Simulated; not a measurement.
Timings for Cd2F2: PBE, CCSD(T) and more

Cd2F2 has 4 atoms, and is taken here with a charge of +1 and with spin multiplicity 2. A run at the CCSD(T)/def2-SVP level (90 basis functions) needed 44 s, on 4 threads of an Arm Neoverse V1, building on an earlier run. Every run below took under a minute.

Neighbour distances: Cd–F 1.90 to 2.19 Å. Single points, computed with an electronic-structure code. Settings: unrestricted; no search from other starts. Hardware for each run: 4 threads of an Arm Neoverse V1.

Method     Basis                      Energy (hartree)  Correlation energy (hartree)  Wall time  Notes
PBE-D4     def2-TZVP (142 functions)  −534.89234        –                             2.0 s      core potential; started from an earlier run; also forces
B97M-V     def2-TZVP (142 functions)  −534.99027        –                             7.5 s      core potential; started from an earlier run
r²SCAN-D4  def2-TZVP (142 functions)  −535.10600        –                             4.3 s      core potential; started from an earlier run
HF         STO-3G (64 functions)      −11019.20338      –                             0.96 s
B3LYP-D4   def2-TZVP (142 functions)  −535.18880        –                             2.6 s      core potential; started from an earlier run
PBE0-D4    def2-TZVP (142 functions)  −534.87002        –                             2.5 s      core potential; started from an earlier run
ωB97M-V    def2-TZVP (142 functions)  −534.89982        –                             8.0 s      core potential; started from an earlier run
MP2        def2-TZVP (142 functions)  −533.98077        −1.46418                      2.1 s      2 frozen orbitals; core potential; started from an earlier run
RPA@PBE    def2-TZVP (142 functions)  −534.44000        −2.00118                      4.5 s      2 frozen orbitals; core potential; started from an earlier run
CCSD(T)    def2-SVP (90 functions)    −533.25330        −1.05969                      44 s       2 frozen orbitals; core potential; started from an earlier run

No ratio to PBE-D4/def2-TZVP is drawn for the higher levels, since the runs differ in settings.

The CCSD(T)/def2-SVP run was launched with:
    dft run in.yaml --threads 4 --pin off --events-out ev --progress --plain --max-ram 3916MiB

Each time is the wall time of a single run on a host shared with other jobs, which makes it rough. The times of the program are those of a development build of December 2026. Results belong to these settings; their convergence is not shown here.
